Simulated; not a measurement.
# The cost of calculations on GaSiNH6

GaSiNH6 has 9 atoms, and is taken here with a charge of −1 and with spin multiplicity 2. A run at the PBE0/def2-TZVPD level (188 basis functions) took 16 s, on 2 threads of an AMD EPYC (Zen 3). Every run below took under five minutes.

Neighbour distances include: Ga–Si 2.39 Å, Ga–N 1.81 Å, Ga–H 1.56 Å, Si–H 1.50 Å. Single point, computed with an electronic-structure code. Settings: def2-TZVPD (188 functions); unrestricted; no search from other starts. PBE0 took 16 s on 2 threads of an AMD EPYC (Zen 3). Result: energy −2272.29405 hartree.

Another geometry was used too. Neighbour distances include: Ga–Si 2.40 Å, Ga–N 1.82 Å, Ga–H 1.57 Å, Si–H 1.49 Å. Single point, run with an electronic-structure code. Settings: aug-pcseg-2 (293 functions); unrestricted. HF took 1.8 min on 2 threads of an Arm Neoverse V2. Result: energy −2270.15634 hartree.

The PBE0/def2-TZVPD run was launched with `dft run input.yaml --threads 2 --pin off --max-ram 4350MiB --events-out events.jsonl --progress --plain --runs-dir runs`.

Each time is the wall time of a single run on a host shared with other jobs, which makes it rough. The times of the program are those of a development build of December 2026. Unless noted, its times include a search for a lower state from other starts. Results belong to these settings; their convergence is not shown here.
